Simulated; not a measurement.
# BGeH5 at 11 levels of theory: results, times and hardware

BGeH5 has 7 atoms, and is taken here as neutral and with spin multiplicity 5, which need not be its ground state. A run at the RPA@PBE/cc-pVTZ level (143 basis functions) finished in 39 s, on one NVIDIA H100 GPU and 2 threads of an AMD EPYC 7R13 (Zen 3). Every run below took under five minutes.

Neighbour distances: B–Ge 2.21 Å, Ge–H 1.54 Å, B–H 1.20 Å. Single points, computed with an electronic-structure code.

| Method | Basis | Energy (hartree) | Correlation energy (hartree) | Wall time | Hardware | Notes |
| --- | --- | --- | --- | --- | --- | --- |
| PBE | cc-pVDZ (66 functions) | −2104.01816 | – | 20 s | 1 thread, Arm Neoverse V1 | unrestricted |
| B97M-V | cc-pVDZ (66 functions) | −2103.99277 | – | 69 s | 1 thread, Arm Neoverse V1 | unrestricted |
| r²SCAN | cc-pVDZ (66 functions) | −2104.35766 | – | 42 s | 1 thread, Arm Neoverse V1 | unrestricted |
| HF | cc-pVDZ (66 functions) | −2102.49007 | – | 7.5 s | 1 thread, Arm Neoverse V1 | unrestricted |
| B3LYP | cc-pVDZ (66 functions) | −2104.43196 | – | 13 s | 1 thread, Arm Neoverse V1 | unrestricted |
| PBE0 | cc-pVDZ (66 functions) | −2104.07566 | – | 9.5 s | 1 thread, Arm Neoverse V1 | unrestricted |
| ωB97M-V | cc-pVDZ (66 functions) | −2104.20365 | – | 39 s | 1 thread, Arm Neoverse V1 | unrestricted |
| B2PLYP | cc-pVDZ (66 functions) | −2103.90138 | – | 13 s | 1 thread, Arm Neoverse V1 | 15 frozen orbitals; unrestricted |
| MP2 | cc-pVDZ (66 functions) | −2102.65525 | −0.16518 | 7.0 s | 1 thread, Arm Neoverse V1 | 15 frozen orbitals; unrestricted |
| RPA@PBE | cc-pVDZ (66 functions) | −2102.84197 | −0.40237 | 24 s | 1 thread, Arm Neoverse V1 | 15 frozen orbitals; unrestricted |
| RPA@PBE | cc-pVTZ (143 functions) | −2103.00844 | −0.49121 | 39 s | 1 × NVIDIA H100 + 2 threads, AMD EPYC 7R13 (Zen 3) | 15 frozen orbitals; unrestricted |
| BCCD | STO-3G (28 functions) | −2078.53330 | −0.09714 | 27 s | 1 thread, Arm Neoverse V1 | no frozen orbitals; restricted open-shell |

No ratio to PBE/cc-pVDZ is drawn for the higher levels, because of different hardware or settings or searches for a lower state.

The RPA@PBE/cc-pVTZ run was launched with `dft run in.yaml --threads 2 --pin off --events-out ev --progress --plain --max-ram 24576MiB --backend cuda --devices 0, --max-vram 18GiB`.

Times are wall-clock times, each measured once on a shared host, where other jobs can slow it. Other jobs may have used the GPU too. The program was a development build of December 2026, and later builds may differ in speed. Unless noted, its times include a search for a lower state from other starts. The results hold for the settings shown, and need not be converged.
